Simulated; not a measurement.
# Al5H: results and run times by method

Al5H has 6 atoms, and is taken here as neutral and with spin multiplicity 1. A run at the CCSD(T)/def2-TZVPP level (224 basis functions) needed 44 s, on 2 threads of an Intel Xeon Platinum 8375C (Ice Lake), building on an earlier run. Every run below took under a minute.

Neighbour distances: Al–Al 2.49 to 2.77 Å, Al–H 1.68 Å. Single points, run with an electronic-structure code. Settings: no search from other starts; started from an earlier run. Each run used 2 threads of an Intel Xeon Platinum 8375C (Ice Lake).
- BLYP-D4 (def2-TZVP, 191 functions): 2.5 s; energy −1212.76228 hartree, HOMO–LUMO gap 0.76 eV
- PBE-D4 (def2-TZVP, 191 functions; also forces): 3.1 s; energy −1212.07671 hartree, HOMO–LUMO gap 0.77 eV, dipole 0.60 D
- r²SCAN-D4 (def2-TZVP, 191 functions): 5.0 s; energy −1212.58791 hartree, HOMO–LUMO gap 0.89 eV
- CAM-B3LYP-D4 (def2-TZVP, 191 functions): 6.0 s; energy −1212.69882 hartree, HOMO–LUMO gap 3.65 eV
- PBE0-D4 (def2-TZVP, 191 functions): 4.3 s; energy −1212.16464 hartree, HOMO–LUMO gap 1.93 eV
- CCSD(T) (def2-TZVPP, 224 functions; 25 frozen orbitals): 44 s; energy −1210.53010 hartree, correlation energy −0.45718 hartree

No ratio to PBE-D4/def2-TZVP is drawn for the higher levels, since the runs differ in settings.

The CCSD(T)/def2-TZVPP run was launched with `dft run in.yaml --threads 2 --pin off --events-out ev --progress --plain --max-ram 4352MiB`.

Times are wall-clock times, each measured once on a host shared with other jobs, which makes it rough. The program was a development build of December 2026, and later builds may differ in speed. The results hold for the settings shown, and need not be converged.
